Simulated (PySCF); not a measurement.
# How long does CCSD(T) take for NbH2OCl5?

NbH2OCl5 has 9 atoms, and is taken here as neutral and with spin multiplicity 1. A run at the CCSD(T)/def2-SVP level (145 basis functions) finished in 15 min in PySCF, on 2 threads of an Intel Xeon Platinum 8259CL (Cascade Lake).

Neighbour distances include: Nb–Cl 2.25 to 2.79 Å, Nb–O 2.03 Å, Nb–H 2.41 Å, Cl–H 1.43 Å. The geometry comes from a search for a transition state. Single points, computed with PySCF 2.14.0. Settings: density fitting; core potential. Hardware for each run: 2 threads of an Intel Xeon Platinum 8259CL (Cascade Lake).

| Method | Basis | Energy (hartree) | Correlation energy (hartree) | HOMO–LUMO gap (eV) | Dipole (D) | Wall time | Notes |
| --- | --- | --- | --- | --- | --- | --- | --- |
| SVWN5 | def2-TZVPP (325 functions) | −2426.79262 | – | 2.85 | 1.67 | 1.7 min |  |
| ωB97M-V | def2-TZVPP (325 functions) | −2434.56563 | – | 9.04 | 1.70 | 5.8 min |  |
| B2PLYP | def2-TZVPP (325 functions) | −2434.01976 | – | – | – | 76 s | 26 frozen orbitals |
| MP2 | def2-TZVPP (325 functions) | −2431.93949 | −1.71634 | – | – | 29 s | 26 frozen orbitals |
| CCSD(T) | def2-SVP (145 functions) | −2430.63377 | −1.31447 | – | – | 15 min | 26 frozen orbitals |

With matching settings and hardware, ωB97M-V/def2-TZVPP took about 3.3 times as long as SVWN5/def2-TZVPP, B2PLYP/def2-TZVPP about 0.73 times and MP2/def2-TZVPP about 0.28 times. A ratio under one can come from fewer iterations or a quieter host. No ratio to SVWN5/def2-TZVPP is drawn for CCSD(T)/def2-SVP, since the runs differ in settings.

The CCSD(T)/def2-SVP run was launched with `python input.py`.

Each time is the wall time of a single run on a shared host, where other jobs can slow it. The results hold for the settings shown, and need not be converged.
